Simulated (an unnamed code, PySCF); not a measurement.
# C4H9NO at 7 levels of theory: results, times and hardware

C4H9NO (SMILES CCN(C)C=O) has 15 atoms, and is taken here as neutral and with spin multiplicity 1. A run at the MP2/def2-TZVPP level (312 basis functions) finished in 4.5 s in the unnamed code, on 4 threads of an Intel Xeon Platinum 8488C (Sapphire Rapids).

Neighbour distances: C–O 1.21 Å, C–N 1.35 to 1.44 Å, C–C 1.52 Å, C–H 1.09 to 1.11 Å. NMR calculations, run with PySCF 2.14.0 (with in-house routines). Settings: pcSseg-2 (342 functions); density fitting. Each run used 1 thread of an Arm Neoverse V2.

| Method | Mean C shielding (ppm) | Mean H shielding (ppm) | HOMO–LUMO gap (eV) | Notes |
| --- | --- | --- | --- | --- |
| KT3 | 121.7 | 28.64 | 5.39 |  |
| B97-2 | 121.2 | 28.68 | 7.26 |  |
| PBE0 | 121.2 | 28.57 | 7.48 | also field gradients |
| ωB97X-D | 120.6 | 28.69 | 11.00 |  |

On like hardware and at like settings, ωB97X-D took about as long as KT3. No ratio to KT3 is drawn for PBE0, since the runs differ in settings.

Another geometry was used too. Neighbour distances: C–O 1.22 Å, C–N 1.36 to 1.46 Å, C–C 1.52 Å, C–H 1.10 to 1.12 Å. Single points, run with the unnamed code. Each run used 4 threads of an Intel Xeon Platinum 8488C (Sapphire Rapids).

| Method | Basis | Energy (hartree) | Correlation energy (hartree) | Wall time | Notes |
| --- | --- | --- | --- | --- | --- |
| MP2 | def2-TZVPP (312 functions) | −287.26563 | −1.12633 | 4.5 s | 6 frozen orbitals |
| CCSD(T) | def2-SVP (129 functions) | −286.81668 | −1.00028 | 9.3 s | 6 frozen orbitals |

No cost ratio is given, since the runs differ in settings.

Another geometry was used too. Neighbour distances: C–O 1.21 Å, C–N 1.34 to 1.44 Å, C–C 1.53 Å, C–H 1.09 to 1.11 Å. Single point, run with the unnamed code. Settings: def2-SVP (129 functions); no search from other starts. r²SCAN-D4 took 0.86 s on 4 threads of an Intel Xeon Platinum 8488C (Sapphire Rapids). Result: energy −287.44724 hartree.

The MP2/def2-TZVPP run was launched with `dft run input.yaml --threads 4 --pin off --max-ram 8700MiB --events-out events.jsonl --progress --plain --runs-dir runs`.

Each time is the wall time of a single run on a host shared with other jobs, which makes it rough. The times of the unnamed code are those of a development build of December 2026. Unless noted, its times include a search for a lower state from other starts. The results hold for the settings shown, and need not be converged.
